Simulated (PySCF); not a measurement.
Timings for C4H2BrCl: PW91, PBE0 and more

C4H2BrCl (SMILES C=C1C(Cl)=C1Br) has 8 atoms, and is taken here as neutral and with spin multiplicity 1. An NMR calculation at the PBE0/pcSseg-1 level (143 basis functions) needed 16 s in PySCF, on 1 thread of an Intel Xeon Platinum 8488C (Sapphire Rapids).

Neighbour distances: C–Br 1.84 Å, C–Cl 1.67 Å, C–C 1.31 to 1.46 Å, C–H 1.08 Å. NMR calculations with field gradients, run with PySCF 2.14.0 (with in-house routines). Settings: pcSseg-1 (143 functions); density fitting. Each run used 1 thread of an Intel Xeon Platinum 8488C (Sapphire Rapids).

Method   Mean C shielding (ppm)  Mean H shielding (ppm)  HOMO–LUMO gap (eV)  Wall time  Notes
PW91     62.0                    27.72                   3.53                21 s       also a triplet excitation
LC-ωPBE  66.0                    27.61                   10.37               25 s
PBE0     65.8                    27.65                   5.54                16 s

No ratio to PW91 is drawn for LC-ωPBE or PBE0, since the runs differ in settings.

Times are wall-clock times, each measured once on a shared host, where other jobs can slow it. The results hold for the settings shown, and need not be converged.
